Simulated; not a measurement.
# Timings for C6Nb: PBE, PBE0 and more

C6Nb has 7 atoms, and is taken here with a charge of −1 and with spin multiplicity 3, which need not be its ground state. A run at the PBE0-D4/def2-TZVPD level (262 basis functions) needed 56 s, on 4 threads of an Arm Neoverse V2.

Neighbour distances: Nb–C 1.98 to 2.94 Å, C–C 1.29 to 1.37 Å. Single points, computed with an electronic-structure code. Settings: def2-TZVPD (262 functions); unrestricted; no search from other starts; core potential. Hardware for each run: 4 threads of an Arm Neoverse V2.
- PBE-D4 (started from an earlier run): 26 s; energy −285.18329 hartree
- r²SCAN-D4 (started from an earlier run): 29 s; energy −285.33160 hartree
- PBE0-D4: 56 s; energy −285.13031 hartree

No ratio to PBE-D4 is drawn for r²SCAN-D4 or PBE0-D4, because of different settings or a start from an earlier run. The highest filled level lies above zero in at least one run, where the extra charge is then held only by the finite basis. ⟨S²⟩ of the unrestricted determinant reaches 3.11, against 2.00 for a pure spin state.

The PBE0-D4 run was launched with `dft run in.yaml --threads 4 --pin off --events-out ev --progress --plain --max-ram 4787MiB`.

Times are wall-clock times, each measured once on a shared host, where other jobs can slow it. The program was a development build of December 2026, and later builds may differ in speed. Results belong to these settings; their convergence is not shown here.
